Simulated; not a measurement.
# C3H9BFN at 3 levels of theory: results, times and hardware

C3H9BFN (SMILES C=CC[BH-]([NH3+])F) has 15 atoms, and is taken here as neutral and with spin multiplicity 1. A run at the CCSD(T)/def2-SVP level (129 basis functions) finished in 24 s, on 2 threads of an Intel Xeon at 2.7 GHz.

Neighbour distances include: B–F 1.41 Å, C–C 1.36 to 1.49 Å, B–N 1.66 Å, B–C 1.64 Å. Single points, computed with an electronic-structure code. Each one ran with 2 threads of an Intel Xeon at 2.7 GHz.

| Method | Basis | Energy (hartree) | Correlation energy (hartree) | Wall time | Notes |
| --- | --- | --- | --- | --- | --- |
| MP2 | def2-TZVPP (312 functions) | −298.68729 | −1.09974 | 11 s | 6 frozen orbitals |
| CCSD(T) | def2-SVP (129 functions) | −298.21151 | −0.96735 | 24 s | 6 frozen orbitals |

No ratio is drawn from the two times, since the runs differ in settings.

Another geometry was used too. Neighbour distances include: B–F 1.39 Å, C–C 1.33 to 1.48 Å, B–N 1.66 Å, B–C 1.65 Å. Single point, computed with an electronic-structure code. Settings: def2-SVP (129 functions); no search from other starts. r²SCAN-D4 took 2.0 s on 2 threads of an Intel Xeon at 2.7 GHz. Result: energy −298.84691 hartree.

The CCSD(T)/def2-SVP run was launched with `dft run input.yaml --threads 2 --pin off --max-ram 4350MiB --events-out events.jsonl --progress --plain --runs-dir runs`.

Each time is the wall time of a single run on a host shared with other jobs, which makes it rough. The times of the program are those of a development build of December 2026. Unless noted, its times include a search for a lower state from other starts. The results hold for the settings shown, and need not be converged.
